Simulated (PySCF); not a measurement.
The cost of calculations on C7H10

C7H10 (SMILES C=C(C)C1=CCC1) has 17 atoms, and is taken here as neutral and with spin multiplicity 1. An NMR calculation at the PBE0/pcSseg-1 level (169 basis functions) finished in 14 s in PySCF, on 1 thread of an Intel Xeon 6975P-C (Granite Rapids). Every run below took under a minute.

Neighbour distances: C–C 1.33 to 1.55 Å, C–H 1.08 to 1.09 Å. NMR calculations, computed with PySCF 2.14.0 (with in-house routines). Settings: density fitting. Each run used 1 thread of an Intel Xeon 6975P-C (Granite Rapids).

Method  Basis                        Mean C shielding (ppm)  Mean H shielding (ppm)  HOMO–LUMO gap (eV)  Wall time  Notes
PW91    Sadlej pVTZ (258 functions)  105.0                   28.47                   3.80                34 s       continuum solvent, benzene; also field gradients and a triplet excitation
PBE0    pcSseg-1 (169 functions)     96.0                    28.43                   5.79                14 s

No ratio is drawn from the two times, since the runs differ in settings.

Times are wall-clock times, each measured once on a shared host, where other jobs can slow it. The results hold for the settings shown, and need not be converged.
